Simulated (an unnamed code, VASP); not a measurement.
# HfTaO4 at 2 levels of theory: results, times and hardware

The system is a crystal of composition HfTaO4. A relaxation of cell and atoms at the r²SCAN level (12 atoms, 8×8×8 k mesh) took 1.9 min in the unnamed code, on 2 threads of an AMD EPYC 9R45 (Zen 5).

Starting cell: 12 atoms, space group Cmmm, edges of 5.766 Å, angles of 106.1°, 106.1° and 116.5°, 12.15 Å³ per atom. Relaxation of cell and atoms, run with the unnamed code. Settings: plane waves to 500 eV with PAW; an 8×8×8 k mesh; no spin polarisation. r²SCAN took 1.9 min on 2 threads of an AMD EPYC 9R45 (Zen 5). Result: relaxed volume 12.19 Å³/atom, no gap.

Another cell: 12 atoms, space group I4_1md, edges of 5.701 Å, angles of 107.1°, 107.1° and 114.4°, 11.82 Å³ per atom. Single point with forces and stress, computed with VASP 6.6.1. Settings: plane waves to 600 eV with PAW (Hf_pv, O, Ta_pv); an 8×8×8 k mesh; no spin polarisation; LDA. Result: no gap, pressure −0.6 GPa, largest force 0.180 eV/Å.

A busy host probably lengthened the run of LDA.

The r²SCAN run was launched with `dft run input.yaml --threads 2 --pin off --max-ram 5120MiB --backend cpu --events-out ev --progress --plain --runs-dir out`.

Each time is the wall time of a single run on a host shared with other jobs, which makes it rough. The times of the unnamed code are those of a development build of December 2026. The results hold for the settings shown, and need not be converged.
